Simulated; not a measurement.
Ga5F at 9 levels of theory: results, times and hardware

Ga5F has 6 atoms, and is taken here as neutral and with spin multiplicity 1. A run at the CCSD(T)/def2-SVP level (174 basis functions) needed 2.2 min, on 4 threads of an Arm Neoverse V2, building on an earlier run. Every run below took under five minutes.

Neighbour distances: Ga–Ga 2.38 to 2.92 Å, Ga–F 1.78 Å. Single points, computed with an electronic-structure code. Settings: no search from other starts. Hardware for each run: 4 threads of an Arm Neoverse V2.

Method     Basis                      Energy (hartree)  Correlation energy (hartree)  HOMO–LUMO gap (eV)  Dipole (D)  Wall time  Notes
PBE-D4     def2-TZVP (271 functions)  −9722.74798       –                             1.02                2.60        6.0 s      started from an earlier run; also forces
r²SCAN-D4  def2-TZVP (271 functions)  −9724.17024       –                             1.16                –           11 s       started from an earlier run
HF         STO-3G (95 functions)      −9602.39130       –                             6.18                –           6.5 s
B3LYP-D4   def2-TZVP (271 functions)  −9724.52141       –                             1.93                –           13 s       started from an earlier run
HSE06-D4   def2-TZVP (271 functions)  −9722.90432       –                             1.52                –           13 s       started from an earlier run
PBE0-D4    def2-TZVP (271 functions)  −9722.90765       –                             2.21                –           14 s       started from an earlier run
PBE-QIDH   def2-TZVP (271 functions)  −9721.18406       –                             –                   –           18 s       46 frozen orbitals; started from an earlier run
MP2        def2-TZVP (271 functions)  −9717.13882       −1.38719                      –                   –           22 s       46 frozen orbitals; started from an earlier run
CCSD(T)    def2-SVP (174 functions)   −9715.64021       −1.26145                      –                   –           2.2 min    46 frozen orbitals; started from an earlier run

No ratio to PBE-D4/def2-TZVP is drawn for the higher levels, since the runs differ in settings.

The CCSD(T)/def2-SVP run was launched with:
    dft run in.yaml --threads 4 --pin off --events-out ev --progress --plain --max-ram 4787MiB

Times are wall-clock times, each measured once on a shared host, where other jobs can slow it. The program was a development build of December 2026, and later builds may differ in speed. The results hold for the settings shown, and need not be converged.
